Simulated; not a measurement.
# What PBE and r²SCAN cost for MnIr3

The system is a crystal of composition MnIr3. A relaxation of cell and atoms at the r²SCAN level (8 atoms, 4×4×4 k mesh) finished in 2.5 min, on 1 thread of an Intel Xeon Platinum 8488C (Sapphire Rapids).

Starting cell: 8 atoms, space group Pm-3n, edges of 4.854 Å, angles of 90°, 14.29 Å³ per atom. Relaxations of cell and atoms, run with an electronic-structure code. Further output: populations. Settings: a 4×4×4 k mesh; spin-polarised.

| Method | Basis | Relaxed volume (Å³/atom) | Gap (eV) | Net moment (μB) | Wall time | Hardware |
| --- | --- | --- | --- | --- | --- | --- |
| PBE | PAW, 420 eV | 14.66 | none | 2.54 | 90 s | 1 thread, Intel Xeon Platinum 8259CL (Cascade Lake) |
| r²SCAN | PAW, 500 eV | 14.72 | none | 1.80 | 2.5 min | 1 thread, Intel Xeon Platinum 8488C (Sapphire Rapids) |

No cost ratio is given, since the runs differ in hardware and settings.

The r²SCAN run was launched with `dft run input.yaml --threads 1 --pin off --max-ram 3072MiB --backend cpu --events-out ev --progress --plain --runs-dir out`.

Times are wall-clock times, each measured once on a shared host, where other jobs can slow it. The program was a development build of December 2026, and later builds may differ in speed. Some runs may not have reached the lowest state. Results belong to these settings; their convergence is not shown here.
